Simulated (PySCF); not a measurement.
Timings for C3H4F2O3S: PBE0 and HSE06

C3H4F2O3S (SMILES O=S1(=O)OC(F)CC1F) has 13 atoms, and is taken here as neutral and with spin multiplicity 1. An NMR calculation at the HSE06/def2-SVPD level (234 basis functions) finished in 64 s in PySCF, on 1 thread of an Arm Neoverse V2.

Neighbour distances include: S–O 1.42 to 1.66 Å, C–S 1.86 Å, C–F 1.35 to 1.38 Å, C–O 1.36 Å. NMR calculations with field gradients, run with PySCF 2.14.0 (with in-house routines). Settings: density fitting. Hardware for each run: 1 thread of an Arm Neoverse V2.

Method  Basis                      Mean C shielding (ppm)  Mean H shielding (ppm)  HOMO–LUMO gap (eV)  Wall time
HSE06   def2-SVPD (234 functions)  114.8                   27.45                   8.49                64 s
PBE0    pcSseg-1 (180 functions)   102.8                   27.31                   9.50                25 s

No ratio is drawn from the two times, since the runs differ in settings.

Times are wall-clock times, each measured once on a shared host, where other jobs can slow it. Results belong to these settings; their convergence is not shown here.
